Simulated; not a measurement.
# How long does r²SCAN take for MgMn2Co2O8?

The system is a crystal of composition MgMn2Co2O8. A run at the r²SCAN level (13 atoms, 5×5×5 k mesh) needed 3.5 min, on 1 thread of an AMD EPYC 9R45 (Zen 5).

Cell: 13 atoms, space group Imm2, edges of 5.796 Å, angles of 120.1°, 119.5° and 90.3°, 10.62 Å³ per atom. Single points with forces, stress, populations and field gradients, run with an electronic-structure code. Settings: a 5×5×5 k mesh; spin-polarised. Hardware for each run: 1 thread of an AMD EPYC 9R45 (Zen 5).
- PBE (plane waves to 420 eV with PAW): 53 s; gap 0.51 eV, pressure −4.1 GPa, largest force 0.481 eV/Å, net moment 6.00 μB
- r²SCAN (plane waves to 500 eV with PAW): 3.5 min; gap 1.19 eV, pressure −9.6 GPa, net moment 6.00 μB

No ratio is drawn from the two times, since the runs differ in settings.

The r²SCAN run was launched with `dft run input.yaml --threads 1 --pin off --max-ram 3072MiB --backend cpu --events-out ev --progress --plain --runs-dir out`.

Times are wall-clock times, each measured once on a shared host, where other jobs can slow it. The times of the program are those of a development build of December 2026. With spin, its times can include a search for a lower state. Gaps are read on the k mesh, which can miss the band edges. The results hold for the settings shown, and need not be converged.
